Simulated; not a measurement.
# The cost of calculations on Ge3

Ge3 has 3 atoms, and is taken here with a charge of +1 and with spin multiplicity 2. A run at the CCSD(T)/def2-TZVPP level (144 basis functions) took 39 s, on 4 threads of an Arm Neoverse V1, building on an earlier run. Every run below took under a minute.

Neighbour distances: Ge–Ge 2.40 to 2.64 Å. Single points, computed with an electronic-structure code. Settings: unrestricted; no search from other starts; started from an earlier run. Each run used 4 threads of an Arm Neoverse V1.

| Method | Basis | Energy (hartree) | Correlation energy (hartree) | Wall time | Notes |
| --- | --- | --- | --- | --- | --- |
| LDA | def2-TZVP (144 functions) | −6221.24121 | – | 1.5 s |  |
| PBE-D4 | def2-TZVP (144 functions) | −6229.77730 | – | 2.7 s | also forces |
| r²SCAN-D4 | def2-TZVP (144 functions) | −6230.67067 | – | 7.0 s |  |
| HSE06-D4 | def2-TZVP (144 functions) | −6229.92185 | – | 4.7 s |  |
| LC-ωPBE | def2-TZVP (144 functions) | −6229.82143 | – | 8.5 s |  |
| PBE0-D4 | def2-TZVP (144 functions) | −6229.91879 | – | 4.8 s |  |
| B2PLYP | def2-TZVP (144 functions) | −6229.59761 | – | 6.5 s | 27 frozen orbitals |
| MP2 | def2-TZVP (144 functions) | −6226.45011 | −0.62872 | 4.7 s | 27 frozen orbitals |
| RPA@PBE | def2-TZVP (144 functions) | −6226.72432 | −0.98297 | 3.8 s | 27 frozen orbitals |
| CCSD(T) | def2-TZVPP (144 functions) | −6226.48983 | −0.66844 | 39 s | 27 frozen orbitals |

No ratio to PBE-D4/def2-TZVP is drawn for the higher levels, since the runs differ in settings. ⟨S²⟩ of the unrestricted determinant reaches 1.77, against 0.75 for a pure spin state.

The CCSD(T)/def2-TZVPP run was launched with `dft run in.yaml --threads 4 --pin off --events-out ev --progress --plain --max-ram 3916MiB`.

Each time is the wall time of a single run on a shared host, where other jobs can slow it. The times of the program are those of a development build of December 2026. Results belong to these settings; their convergence is not shown here.
